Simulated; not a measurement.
# The cost of calculations on LaGa2

The system is a crystal of composition LaGa2. A run at the r²SCAN level (6 atoms, 10×10×10 k mesh) finished in 2.4 min, on 1 thread of an Intel Xeon Platinum 8259CL (Cascade Lake).

Cell: 6 atoms, space group I4_1/amd, edges of 8.169 Å, angles of 149°, 149° and 44.5°, 24.08 Å³ per atom. Single points with forces and stress, computed with an electronic-structure code. Settings: a 10×10×10 k mesh; no spin polarisation. Hardware for each run: 1 thread of an Intel Xeon Platinum 8259CL (Cascade Lake).

| Method | Basis | Gap (eV) | Pressure (GPa) | Largest force (eV/Å) | Wall time | Notes |
| --- | --- | --- | --- | --- | --- | --- |
| PBE | PAW, 420 eV | none | 0.0 | 0.001 | 5.1 min | also bands on a path, DOS, Bader charges, populations and fields on a grid |
| r²SCAN | PAW, 500 eV | none | −0.9 | 0.020 | 2.4 min |  |

No cost ratio is given, since the runs differ in settings.

The r²SCAN run was launched with `dft run input.yaml --threads 1 --pin off --max-ram 2560MiB --backend cpu --events-out ev --progress --plain --runs-dir out`.

Times are wall-clock times, each measured once on a shared host, where other jobs can slow it. The times of the program are those of a development build of December 2026. Results belong to these settings; their convergence is not shown here.
